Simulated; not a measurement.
What HF and r²SCAN cost for CH9GeSSi

CH9GeSSi (SMILES C[SH+][GeH2][SiH3]) has 13 atoms, and is taken here with a charge of +1 and with spin multiplicity 1. A run at the r²SCAN-D4/def2-SVP level (127 basis functions) needed 2.4 s, on 2 threads of an Intel Xeon Platinum 8259CL (Cascade Lake). Every run below took under ten seconds.

Neighbour distances include: Ge–S 2.43 Å, Ge–Si 2.45 Å, C–S 1.82 Å, Ge–H 1.53 to 1.54 Å. Single points, computed with an electronic-structure code. Each run used 2 threads of an Intel Xeon Platinum 8259CL (Cascade Lake).

Method     Basis                     Energy (hartree)  HOMO–LUMO gap (eV)  Wall time  Notes
r²SCAN-D4  def2-SVP (127 functions)  −2807.35035       5.95                2.4 s      no search from other starts
HF         STO-3G (50 functions)     −2773.06267       –                   0.42 s

No cost ratio is given, since the runs differ in settings.

The r²SCAN-D4/def2-SVP run was launched with:
    dft run input.yaml --threads 2 --pin off --max-ram 4350MiB --events-out events.jsonl --progress --plain --runs-dir runs

Times are wall-clock times, each measured once on a host shared with other jobs, which makes it rough. The program was a development build of December 2026, and later builds may differ in speed. Unless noted, its times include a search for a lower state from other starts. The results hold for the settings shown, and need not be converged.
